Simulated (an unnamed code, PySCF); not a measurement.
# Timings for C4H8N2Si: r²SCAN, CCSD(T) and more

C4H8N2Si (SMILES Cc1cnn([SiH3])c1) has 15 atoms, and is taken here as neutral and with spin multiplicity 1. A run at the CCSD(T)/def2-SVP level (142 basis functions) finished in 15 s in the unnamed code, on 2 threads of an Intel Xeon 6975P-C (Granite Rapids).

Neighbour distances include: Si–N 1.78 Å, N–N 1.35 Å, C–N 1.32 to 1.37 Å, C–C 1.38 to 1.49 Å. Single points, computed with the unnamed code. Each one ran with 2 threads of an Intel Xeon 6975P-C (Granite Rapids).

| Method | Basis | Energy (hartree) | Correlation energy (hartree) | Wall time | Notes |
| --- | --- | --- | --- | --- | --- |
| MP2 | def2-TZVPP (340 functions) | −555.24084 | −1.18123 | 9.6 s | 11 frozen orbitals |
| CCSD(T) | def2-SVP (142 functions) | −554.71882 | −1.05818 | 15 s | 11 frozen orbitals |

No ratio is drawn from the two times, since the runs differ in settings.

Another geometry was used too. Neighbour distances include: Si–N 1.75 Å, N–N 1.34 Å, C–N 1.31 to 1.36 Å, C–C 1.37 to 1.49 Å. NMR calculation, run with PySCF 2.14.0 (with in-house routines). Settings: pcSseg-1 (166 functions); density fitting; PBE0. Result: mean C shielding 81.3 ppm, mean H shielding 27.05 ppm, HOMO–LUMO gap 7.15 eV.

Neighbour distances include: Si–N 1.75 Å, N–N 1.34 Å, C–N 1.31 to 1.36 Å, C–C 1.37 to 1.49 Å. Single point, run with the unnamed code. Settings: def2-SVP (142 functions); no search from other starts. r²SCAN-D4 took 1.8 s on 2 threads of an Intel Xeon 6975P-C (Granite Rapids). Result: energy −555.76035 hartree, HOMO–LUMO gap 5.51 eV.

The CCSD(T)/def2-SVP run was launched with `dft run input.yaml --threads 2 --pin off --max-ram 5220MiB --events-out events.jsonl --progress --plain --runs-dir runs`.

Times are wall-clock times, each measured once on a host shared with other jobs, which makes it rough. The unnamed code was a development build of December 2026, and later builds may differ in speed. Unless noted, its times include a search for a lower state from other starts. Results belong to these settings; their convergence is not shown here.
